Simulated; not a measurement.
# GaSiNH6S at 2 levels of theory: results, times and hardware

GaSiNH6S (SMILES [NH2][Ga]([SiH3])[SH]) has 10 atoms, and is taken here as neutral and with spin multiplicity 3, which need not be its ground state. A run at the B3LYP-D4/def2-SVPD level (157 basis functions) took 19 s, on 4 threads of an Arm Neoverse V2. Every run below took under a minute.

Neighbour distances include: Ga–S 2.21 Å, Ga–Si 2.39 Å, Ga–N 1.81 Å, S–H 1.34 Å. Single point with forces, run with an electronic-structure code. Settings: x2c-TZVPPall (247 functions); unrestricted. revPBE took 22 s on 4 threads of an Arm Neoverse V2. Result: energy −2691.32799 hartree, dipole 4.11 D.

Another geometry was used too. Neighbour distances include: Ga–S 2.20 Å, Ga–Si 2.40 Å, Ga–N 1.84 Å, S–H 1.40 Å. The geometry need not be a minimum. Single point, computed with an electronic-structure code. Settings: def2-SVPD (157 functions); unrestricted. B3LYP-D4 took 19 s on 4 threads of an Arm Neoverse V2. Result: energy −2670.39864 hartree.

The B3LYP-D4/def2-SVPD run was launched with `dft run in.yaml --threads 4 --pin off --events-out ev --progress --plain --max-ram 10444MiB`.

Each time is the wall time of a single run on a host shared with other jobs, which makes it rough. The program was a development build of December 2026, and later builds may differ in speed. Unless noted, its times include a search for a lower state from other starts. The results hold for the settings shown, and need not be converged.
